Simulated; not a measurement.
# Timings for CH5BOSe: LDA, CCSD(T) and more

CH5BOSe (SMILES CB(O)[SeH]) has 9 atoms, and is taken here as neutral and with spin multiplicity 1. A run at the CCSD(T)/def2-TZVPP level (211 basis functions) needed 94 s, on 4 threads of an Arm Neoverse V1. Every run below took under five minutes.

Neighbour distances include: B–Se 1.95 Å, B–O 1.36 Å, B–C 1.57 Å, Se–H 1.47 Å. Single points, run with an electronic-structure code. Hardware for each run: 4 threads of an Arm Neoverse V1.

| Method | Basis | Energy (hartree) | Correlation energy (hartree) | HOMO–LUMO gap (eV) | Dipole (D) | Wall time | Notes |
| --- | --- | --- | --- | --- | --- | --- | --- |
| LDA | def2-TZVPP (211 functions) | −2538.25648 | – | 5.08 | – | 1.5 s |  |
| revPBE-D4 | def2-TZVPP (211 functions) | −2542.66265 | – | 5.22 | – | 1.6 s |  |
| B97M-V | def2-TZVPP (211 functions) | −2542.44180 | – | 5.90 | – | 7.5 s |  |
| r²SCAN-D4 | def2-TZVPP (211 functions) | −2542.80048 | – | 5.79 | 2.31 | 4.1 s | also forces |
| CAM-B3LYP-D4 | def2-TZVPP (211 functions) | −2542.95299 | – | 9.49 | – | 2.7 s |  |
| HSE06-D4 | def2-TZVPP (211 functions) | −2542.43873 | – | 6.48 | – | 2.5 s |  |
| PBE0-D4 | def2-TZVPP (211 functions) | −2542.44387 | – | 7.26 | – | 2.3 s |  |
| PBE-QIDH | def2-TZVPP (211 functions) | −2542.10369 | – | – | – | 4.3 s | 12 frozen orbitals |
| MP2 | def2-QZVPP (410 functions) | −2541.50621 | −1.13356 | – | – | 16 s | 12 frozen orbitals |
| RPA@PBE | def2-TZVPP (211 functions) | −2541.53046 | −1.26049 | – | – | 3.9 s | 12 frozen orbitals |
| CCSD(T) | def2-TZVPP (211 functions) | −2541.17065 | −0.85187 | – | – | 94 s | 12 frozen orbitals |

At the same numerical settings on the same kind of machine, PBE-QIDH/def2-TZVPP took about 2.8 times as long as LDA/def2-TZVPP, RPA@PBE/def2-TZVPP about 2.5 times and CCSD(T)/def2-TZVPP about 61 times. No ratio to LDA/def2-TZVPP is drawn for r²SCAN-D4/def2-TZVPP or MP2/def2-QZVPP, since the runs differ in settings.

Each time is the wall time of a single run on a host shared with other jobs, which makes it rough. The program was a development build of December 2026, and later builds may differ in speed. Unless noted, its times include a search for a lower state from other starts. Results belong to these settings; their convergence is not shown here.
